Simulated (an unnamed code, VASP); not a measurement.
# Timings for Ga2BiSb: PBE, HSE06 and more

The system is a crystal of composition Ga2BiSb. A run at the HSE06 level (4 atoms, 4×4×4 k mesh) finished in 55 s in the unnamed code, on 4 threads of an Arm Neoverse V1.

Cell: 4 atoms, space group R3m, edges of 7.641 Å, angles of 33.6°, 30.41 Å³ per atom. Single points with forces and stress, computed with the unnamed code. Settings: no spin polarisation.

| Method | Basis | k mesh | Gap (eV) | Pressure (GPa) | Largest force (eV/Å) | Wall time | Hardware |
| --- | --- | --- | --- | --- | --- | --- | --- |
| PBE | PAW, 420 eV | 6×6×6 | none | 1.9 | 0.030 | 4.1 s | 4 threads, Arm Neoverse V1 |
| r²SCAN | PAW, 500 eV | 6×6×6 | none | 0.0 | 0.001 | 14 s | 2 threads, Arm Neoverse V1 |
| HSE06 | PAW, 420 eV | 4×4×4 | none | 0.4 | 0.033 | 55 s | 4 threads, Arm Neoverse V1 |

No ratio to PBE is drawn for r²SCAN or HSE06, since the runs differ in hardware or settings.

Starting cell: 4 atoms, space group R3m, edges of 7.748 Å, angles of 33.6°, 31.79 Å³ per atom. Relaxation of cell and atoms, run with VASP 6.6.1. Settings: plane waves to 550 eV with PAW (Bi_d, Ga_d, Sb); a 6×6×6 k mesh; no spin polarisation; r²SCAN. Result: relaxed volume 30.41 Å³/atom, no gap.

The HSE06 run was launched with `dft run input.yaml --threads 4 --pin off --max-ram 3686MiB --backend cpu --events-out ev --progress --plain --runs-dir out`.

Each time is the wall time of a single run on a host shared with other jobs, which makes it rough. The unnamed code was a development build of December 2026, and later builds may differ in speed. The results hold for the settings shown, and need not be converged.
